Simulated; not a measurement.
What PBE and CCSD(T) cost for C2H2BF

C2H2BF (SMILES B#CCF) has 6 atoms, and is taken here as neutral and with spin multiplicity 1. A run at the CCSD(T)/def2-TZVPP level (152 basis functions) finished in 83 s, on 2 threads of an Intel Xeon Platinum 8259CL (Cascade Lake).

Neighbour distances: C–F 1.38 Å, C–C 1.42 Å, B–C 1.41 Å, C–H 1.10 to 1.11 Å. Single points, computed with an electronic-structure code. Settings: def2-TZVPP (152 functions). Hardware for each run: 2 threads of an Intel Xeon Platinum 8259CL (Cascade Lake).

Method     Energy (hartree)  Correlation energy (hartree)  HOMO–LUMO gap (eV)  Wall time  Notes
PBE-D4     −201.70780        –                             –                   3.5 s
r²SCAN-D4  −201.82850        –                             –                   6.5 s
B3LYP-D4   −201.94792        –                             –                   4.3 s
PBE0-D4    −201.70463        –                             2.26                4.2 s
ωB97M-V    −201.86351        –                             –                   21 s
CCSD(T)    −201.56408        −0.72145                      –                   83 s       4 frozen orbitals

No ratio to PBE-D4 is drawn for the higher levels, because of possibly different loads on the hosts. The T1 diagnostic reaches 0.100, so coupled cluster is less dependable here than usual.

The CCSD(T) run was launched with:
    dft run in.yaml --threads 2 --pin off --events-out ev --progress --plain --max-ram 4352MiB

Each time is the wall time of a single run on a host shared with other jobs, which makes it rough. The times of the program are those of a development build of December 2026. Unless noted, its times include a search for a lower state from other starts. Results belong to these settings; their convergence is not shown here.
